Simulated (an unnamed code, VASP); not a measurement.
What HSE06 cost for ZnP47

The system is a slab of composition ZnP47. A run at the HSE06 level (48 atoms, 1×1×1 k mesh) took 14 min in the unnamed code, on 7 threads of an Arm Neoverse V2.

Cell: 48 atoms, edges of 13.141, 13.298 and 18.000 Å, angles of 90°. Single points with forces, stress and populations, computed with VASP 6.6.1. Settings: a 1×1×1 k mesh; spin-polarised.

Method  Basis                Largest force (eV/Å)
PBEsol  PAW (P, Zn), 400 eV  0.040
r²SCAN  PAW (P, Zn), 440 eV  0.436

The cell is the same as above. Single points with forces, populations and analysis of states, computed with the unnamed code. Settings: a 1×1×1 k mesh; spin-polarised. Hardware for each run: 7 threads of an Arm Neoverse V2.

Method  Basis        Gap (eV)  Largest force (eV/Å)  Net moment (μB)  Wall time
r²SCAN  PAW, 500 eV  0.17      0.350                 1.00             3.2 min
HSE06   PAW, 420 eV  –         0.348                 –                14 min

No ratio is drawn from the two times, since the runs differ in settings. At one k point in this cell, the results of HSE06 may be off.

The HSE06 run was launched with:
    dft run in.yaml --threads 7 --pin off --max-ram 13300MiB --runs-dir r --events-out ev --progress --plain

Each time is the wall time of a single run on a host shared with other jobs, which makes it rough. The unnamed code was a development build of December 2026, and later builds may differ in speed. With spin, its times can include a search for a lower state. Gaps lie between the cell's highest filled and lowest empty level on the k mesh. Results belong to these settings; their convergence is not shown here.
